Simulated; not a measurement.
# ZnSiNH5O at 11 levels of theory: results, times and hardware

ZnSiNH5O has 9 atoms, and is taken here as neutral and with spin multiplicity 1. A run at the CCSD(T)/def2-TZVPP level (238 basis functions) took 35 s, on 4 threads of an Intel Xeon 6975P-C (Granite Rapids). Every run below took under a minute.

Neighbour distances include: Si–O 1.65 Å, Si–N 1.70 Å, Si–H 1.49 Å, O–H 0.96 Å. No bond of normal length joins SiNH5O and Zn, which come within 3.55 Å. Single points, computed with an electronic-structure code. Each one ran with 4 threads of an Intel Xeon 6975P-C (Granite Rapids).

| Method | Basis | Energy (hartree) | Correlation energy (hartree) | HOMO–LUMO gap (eV) | Dipole (D) | Wall time | Notes |
| --- | --- | --- | --- | --- | --- | --- | --- |
| BLYP-D4 | def2-TZVPP (238 functions) | −2202.08946 | – | 4.42 | – | 1.4 s |  |
| revPBE-D4 | def2-TZVPP (238 functions) | −2201.81216 | – | 4.39 | – | 1.2 s |  |
| B97M-V | def2-TZVPP (238 functions) | −2201.55540 | – | 4.39 | – | 3.5 s |  |
| r²SCAN-D4 | def2-TZVPP (238 functions) | −2201.90357 | – | 4.90 | 1.09 | 2.3 s | also forces |
| HSE06-D4 | def2-TZVPP (238 functions) | −2201.48754 | – | 5.03 | – | 2.0 s |  |
| PBE0-D4 | def2-TZVPP (238 functions) | −2201.50254 | – | 5.79 | – | 2.0 s |  |
| r²SCAN0-D4 | def2-TZVPP (238 functions) | −2201.84451 | – | 6.13 | – | 2.6 s |  |
| B2PLYP | def2-TZVPP (238 functions) | −2201.52735 | – | – | – | 3.1 s | 16 frozen orbitals |
| MP2 | def2-QZVPP (434 functions) | −2200.33197 | −1.16106 | – | – | 12 s | 16 frozen orbitals |
| RPA@PBE | def2-TZVPP (238 functions) | −2200.62186 | −1.57828 | – | – | 2.8 s | 16 frozen orbitals |
| CCSD(T) | def2-TZVPP (238 functions) | −2200.21427 | −1.09964 | – | – | 35 s | 16 frozen orbitals |

On like hardware and at like settings, B2PLYP/def2-TZVPP took about 2.2 times as long as BLYP-D4/def2-TZVPP, RPA@PBE/def2-TZVPP about 2.0 times and CCSD(T)/def2-TZVPP about 25 times. No ratio to BLYP-D4/def2-TZVPP is drawn for r²SCAN-D4/def2-TZVPP or MP2/def2-QZVPP, since the runs differ in settings.

The CCSD(T)/def2-TZVPP run was launched with `dft run in.yaml --threads 4 --pin off --events-out ev --progress --plain --max-ram 10444MiB`.

Each time is the wall time of a single run on a host shared with other jobs, which makes it rough. The times of the program are those of a development build of December 2026. Unless noted, its times include a search for a lower state from other starts. The results hold for the settings shown, and need not be converged.
